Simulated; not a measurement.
# The cost of calculations on CBClF

CBClF has 4 atoms, and is taken here with a charge of +1 and with spin multiplicity 1. A run at the r²SCAN-D4/def2-SVP level (60 basis functions) took 1.4 s, on 2 threads of an Intel Xeon 6975P-C (Granite Rapids).

Neighbour distances: C–Cl 1.50 Å, B–F 1.22 Å. No bond of normal length joins CCl and BF, which come within 13.11 Å. Single points, computed with an electronic-structure code. Each run used 2 threads of an Intel Xeon 6975P-C (Granite Rapids).

| Method | Basis | Energy (hartree) | HOMO–LUMO gap (eV) | Wall time | Notes |
| --- | --- | --- | --- | --- | --- |
| r²SCAN-D4 | def2-SVP (60 functions) | −622.08514 | 0.00 | 1.4 s | no search from other starts |
| HF | STO-3G (24 functions) | −613.83667 | – | 0.08 s |  |

No cost ratio is given, since the runs differ in settings.

The r²SCAN-D4/def2-SVP run was launched with `dft run input.yaml --threads 2 --pin off --max-ram 4350MiB --events-out events.jsonl --progress --plain --runs-dir runs`.

Times are wall-clock times, each measured once on a shared host, where other jobs can slow it. The times of the program are those of a development build of December 2026. Unless noted, its times include a search for a lower state from other starts. Results belong to these settings; their convergence is not shown here.
